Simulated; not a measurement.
# Si4H10S at 4 levels of theory: results, times and hardware

Si4H10S (SMILES [SiH3][Si]([SiH3])([SiH3])S) has 15 atoms, and is taken here as neutral and with spin multiplicity 1. A run at the CCSD(T)/def2-SVP level (140 basis functions) finished in 18 s, on 2 threads of an Intel Xeon at 2.7 GHz. Every run below took under a minute.

Neighbour distances: Si–S 2.18 Å, Si–Si 2.35 Å, S–H 1.35 Å, Si–H 1.49 to 1.50 Å. Single points, computed with an electronic-structure code. Each run used 2 threads of an Intel Xeon at 2.7 GHz.
- PBE0 (def2-SVPD, 203 functions; also forces): 9.6 s; energy −1561.08482 hartree, HOMO–LUMO gap 6.18 eV, dipole 1.01 D
- MP2 (def2-TZVPP, 350 functions; 25 frozen orbitals): 18 s; energy −1559.84688 hartree, correlation energy −0.68698 hartree
- CCSD(T) (def2-SVP, 140 functions; 25 frozen orbitals): 18 s; energy −1559.26550 hartree, correlation energy −0.65481 hartree

No ratio to PBE0/def2-SVPD is drawn for MP2/def2-TZVPP or CCSD(T)/def2-SVP, since the runs differ in settings.

Another geometry was used too. Neighbour distances: Si–S 2.22 Å, Si–Si 2.34 to 2.35 Å, S–H 1.32 Å, Si–H 1.46 to 1.47 Å. Single point, run with an electronic-structure code. Settings: def2-SVP (140 functions); no search from other starts. r²SCAN-D4 took 2.7 s on 2 threads of an Intel Xeon at 2.7 GHz. Result: energy −1561.56649 hartree, HOMO–LUMO gap 4.51 eV.

The CCSD(T)/def2-SVP run was launched with `dft run input.yaml --threads 2 --pin off --max-ram 5220MiB --events-out events.jsonl --progress --plain --runs-dir runs`.

Times are wall-clock times, each measured once on a shared host, where other jobs can slow it. The times of the program are those of a development build of December 2026. Unless noted, its times include a search for a lower state from other starts. Results belong to these settings; their convergence is not shown here.
